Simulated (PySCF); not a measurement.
# How long does PBE0 take for C6H8F2O?

C6H8F2O (SMILES FCC1C=COC(F)C1) has 17 atoms, and is taken here as neutral and with spin multiplicity 1. An NMR calculation at the PBE0/pcSseg-1 level (193 basis functions) took 36 s in PySCF, on 1 thread of an Arm Neoverse V1. Every run below took under a minute.

Neighbour distances: C–F 1.37 to 1.39 Å, C–O 1.37 to 1.38 Å, C–C 1.32 to 1.53 Å, C–H 1.08 to 1.10 Å. NMR calculations with field gradients, run with PySCF 2.14.0 (with in-house routines). Settings: density fitting. Each run used 1 thread of an Arm Neoverse V1.

| Method | Basis | Mean C shielding (ppm) | Mean H shielding (ppm) | HOMO–LUMO gap (eV) | Wall time | Notes |
| --- | --- | --- | --- | --- | --- | --- |
| PBE0 | pcSseg-1 (193 functions) | 100.1 | 27.50 | 7.47 | 36 s | also fields on a grid |
| ωB97X | pcSseg-0 (97 functions) | 108.3 | 28.96 | 12.24 | 14 s |  |

No cost ratio is given, since the runs differ in settings.

Times are wall-clock times, each measured once on a shared host, where other jobs can slow it. Results belong to these settings; their convergence is not shown here.
